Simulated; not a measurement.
The cost of calculations on GeH2OF

GeH2OF has 5 atoms, and is taken here with a charge of −1 and with spin multiplicity 1. A run at the CCSD(T)/def2-TZVPPD level (168 basis functions) needed 23 s, on 2 threads of an Intel Xeon Platinum 8259CL (Cascade Lake). Every run below took under a minute.

Neighbour distances: Ge–F 1.81 Å, Ge–O 1.68 Å, Ge–H 1.58 Å. The geometry need not be a minimum. Single points, run with an electronic-structure code. Settings: def2-TZVPPD (168 functions). Hardware for each run: 2 threads of an Intel Xeon Platinum 8259CL (Cascade Lake).

Method     Energy (hartree)  Correlation energy (hartree)  HOMO–LUMO gap (eV)  Wall time  Notes
PBE-D4     −2252.95668       –                             –                   2.2 s
r²SCAN-D4  −2253.35508       –                             –                   3.6 s
B3LYP-D4   −2253.49658       –                             –                   3.5 s
PBE0-D4    −2253.00023       –                             5.98                2.9 s
ωB97M-V    −2253.27450       –                             –                   8.0 s
CCSD(T)    −2251.77539       −0.80680                      –                   23 s       11 frozen orbitals

On like hardware and at like settings, r²SCAN-D4 took about 1.6 times as long as PBE-D4, ωB97M-V about 3.6 times and CCSD(T) about 10 times.

The CCSD(T) run was launched with:
    dft run in.yaml --threads 2 --pin off --events-out ev --progress --plain --max-ram 4352MiB

Times are wall-clock times, each measured once on a shared host, where other jobs can slow it. The program was a development build of December 2026, and later builds may differ in speed. Unless noted, its times include a search for a lower state from other starts. The results hold for the settings shown, and need not be converged.
